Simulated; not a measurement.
# The cost of calculations on C12H12O3W

C12H12O3W has 28 atoms, and is taken here as neutral and with spin multiplicity 1. A run at the CCSD(T)/def2-SVP level (302 basis functions) finished in 25 s, on one NVIDIA H100 GPU and 2 threads of an AMD EPYC 7R13 (Zen 3), building on an earlier run. Every run below took under a minute.

Neighbour distances: W–C 1.99 to 2.39 Å, C–O 1.17 Å, C–C 1.42 to 1.54 Å, C–H 1.10 to 1.11 Å. Single points, computed with an electronic-structure code. Settings: no search from other starts; core potential; started from an earlier run. Each one ran with one NVIDIA H100 GPU and 2 threads of an AMD EPYC 7R13 (Zen 3).

| Method | Basis | Energy (hartree) | Correlation energy (hartree) | HOMO–LUMO gap (eV) | Wall time | Notes |
| --- | --- | --- | --- | --- | --- | --- |
| PBE-D4 | def2-SVP (302 functions) | −756.13653 | – | 2.82 | 3.0 s |  |
| r²SCAN-D4 | def2-TZVP (577 functions) | −757.33616 | – | 3.01 | 4.4 s | density fitting |
| PBE0-D4 | def2-SVP (302 functions) | −756.09799 | – | 4.42 | 2.7 s |  |
| MP2 | def2-TZVP (577 functions) | −755.79762 | −3.11159 | – | 6.5 s | 15 frozen orbitals |
| CCSD(T) | def2-SVP (302 functions) | −754.58689 | −2.70510 | – | 25 s | 15 frozen orbitals |

No ratio to PBE-D4/def2-SVP is drawn for the higher levels, because of different settings or a start from an earlier run.

The CCSD(T)/def2-SVP run was launched with `dft run in.yaml --threads 2 --pin off --events-out ev --progress --plain --max-ram 22528MiB --backend cuda --devices 0, --max-vram 18GiB`.

Times are wall-clock times, each measured once on a host shared with other jobs, which makes it rough. Other jobs may have used the GPU too. The times of the program are those of a development build of December 2026. The results hold for the settings shown, and need not be converged.
